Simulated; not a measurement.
The cost of calculations on Hg4OF2

The system is a crystal of composition Hg4OF2. A run at the r²SCAN level (7 atoms, 12×12×4 k mesh) needed 75 s, on 1 thread of an Arm Neoverse V1. Every run below took under five minutes.

Cell: 7 atoms, space group P-3m1, edges of 3.540, 3.540 and 13.926 Å, angles of 90°, 90° and 120°, 21.59 Å³ per atom. Single points with forces and stress, computed with an electronic-structure code. Settings: no spin polarisation. Each one ran with 1 thread of an Arm Neoverse V1.

Method  Basis        k mesh   Gap (eV)  Pressure (GPa)  Largest force (eV/Å)  Wall time
PBE     PAW, 420 eV  6×6×2    none      0.1             0.012                 7.9 s
r²SCAN  PAW, 500 eV  12×12×4  none      −2.9            0.236                 75 s

No cost ratio is given, since the runs differ in settings.

The r²SCAN run was launched with:
    dft run input.yaml --threads 1 --pin off --max-ram 2560MiB --backend cpu --events-out ev --progress --plain --runs-dir out

Times are wall-clock times, each measured once on a shared host, where other jobs can slow it. The program was a development build of December 2026, and later builds may differ in speed. The results hold for the settings shown, and need not be converged.
